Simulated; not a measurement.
# What PBE and CCSD(T) cost for CH17NSi9

CH17NSi9 has 28 atoms, and is taken here as neutral and with spin multiplicity 1. A run at the CCSD(T)/def2-TZVP level (450 basis functions) took 41 s, on one NVIDIA H100 GPU and 4 threads of an AMD EPYC 7R13 (Zen 3).

Neighbour distances include: Si–Si 2.35 to 2.40 Å, Si–N 1.74 Å, C–N 1.44 Å, Si–H 1.50 Å. Single points, run with an electronic-structure code. Each run used one NVIDIA H100 GPU and 4 threads of an AMD EPYC 7R13 (Zen 3).

| Method | Basis | Energy (hartree) | Dipole (D) | Wall time | Notes |
| --- | --- | --- | --- | --- | --- |
| LDA | def2-TZVPP | −2697.41372 | 1.78 | 5.9 s | also forces |
| PBE-D4 | def2-TZVPP | −2707.29953 | 1.81 | 5.4 s | also forces |
| B97M-V | def2-TZVPP | −2708.07261 | 1.88 | 7.3 s | also forces |
| r²SCAN-D4 | def2-TZVPP | −2708.45162 | 1.80 | 6.0 s | also forces |
| B3LYP-D4 | def2-TZVPP | −2708.97526 | 1.74 | 6.0 s | also forces |
| PBE0-D4 | def2-TZVPP | −2707.56993 | 1.73 | 5.6 s | also forces |
| ωB97M-V | def2-TZVPP | −2708.45632 | 1.71 | 8.8 s | also forces |
| B2PLYP | def2-TZVPP | −2707.52429 | – | 7.7 s |  |
| MP2 | def2-TZVPP | −2704.26469 | – | 5.8 s |  |
| CCSD(T) | def2-TZVP (450 functions) | −2704.43626 | – | 41 s |  |

No ratio to PBE-D4/def2-TZVPP is drawn for the higher levels, because of different settings or a GPU on a shared host.

Each time is the wall time of a single run on a host shared with other jobs, which makes it rough. Other jobs may have used the GPU too. The times of the program are those of a development build of December 2026. Unless noted, its times include a search for a lower state from other starts. Results belong to these settings; their convergence is not shown here.
